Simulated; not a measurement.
# GeSi2H2S: results and run times by method

GeSi2H2S (SMILES [SiH][Si]1=[GeH][S]1) has 6 atoms, and is taken here as neutral and with spin multiplicity 1. A run at the r²SCAN-D4/def2-SVP level (96 basis functions) took 8.4 s, on 1 thread of an Intel Xeon at 2.5 GHz (Skylake/Cascade Lake). Every run below took under ten seconds.

Neighbour distances include: Ge–S 2.35 Å, Ge–Si 2.46 Å, Si–S 2.20 Å, Si–Si 2.28 Å. Single points, computed with an electronic-structure code. Each one ran with 1 thread of an Intel Xeon at 2.5 GHz (Skylake/Cascade Lake).
- r²SCAN-D4 (def2-SVP, 96 functions; no search from other starts): 8.4 s; energy −3054.68536 hartree
- HF (STO-3G, 47 functions): 2.2 s; energy −3017.17053 hartree

No cost ratio is given, since the runs differ in settings. A busy host probably lengthened the runs of r²SCAN-D4/def2-SVP and HF/STO-3G.

The r²SCAN-D4/def2-SVP run was launched with `dft run input.yaml --threads 1 --pin off --max-ram 2610MiB --events-out events.jsonl --progress --plain --runs-dir runs`.

Times are wall-clock times, each measured once on a shared host, where other jobs can slow it. The times of the program are those of a development build of December 2026. Unless noted, its times include a search for a lower state from other starts. The results hold for the settings shown, and need not be converged.
